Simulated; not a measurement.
# PNH3SeF at 2 levels of theory: results, times and hardware

PNH3SeF (SMILES N[Se]PF) has 7 atoms, and is taken here as neutral and with spin multiplicity 1. A run at the r²SCAN-D4/def2-SVP level (93 basis functions) took 1.8 s, on 2 threads of an Arm Neoverse V1. Every run below took under ten seconds.

Neighbour distances include: P–Se 2.23 Å, N–Se 1.86 Å, P–F 1.64 Å, P–H 1.41 Å. Single points, computed with an electronic-structure code. Each run used 2 threads of an Arm Neoverse V1.

| Method | Basis | Energy (hartree) | Wall time | Notes |
| --- | --- | --- | --- | --- |
| r²SCAN-D4 | def2-SVP (93 functions) | −2898.68674 | 1.8 s | no search from other starts |
| HF | STO-3G (40 functions) | −2863.97838 | 0.20 s |  |

No cost ratio is given, since the runs differ in settings.

The r²SCAN-D4/def2-SVP run was launched with `dft run input.yaml --threads 2 --pin off --max-ram 4350MiB --events-out events.jsonl --progress --plain --runs-dir runs`.

Times are wall-clock times, each measured once on a shared host, where other jobs can slow it. The program was a development build of December 2026, and later builds may differ in speed. Unless noted, its times include a search for a lower state from other starts. The results hold for the settings shown, and need not be converged.
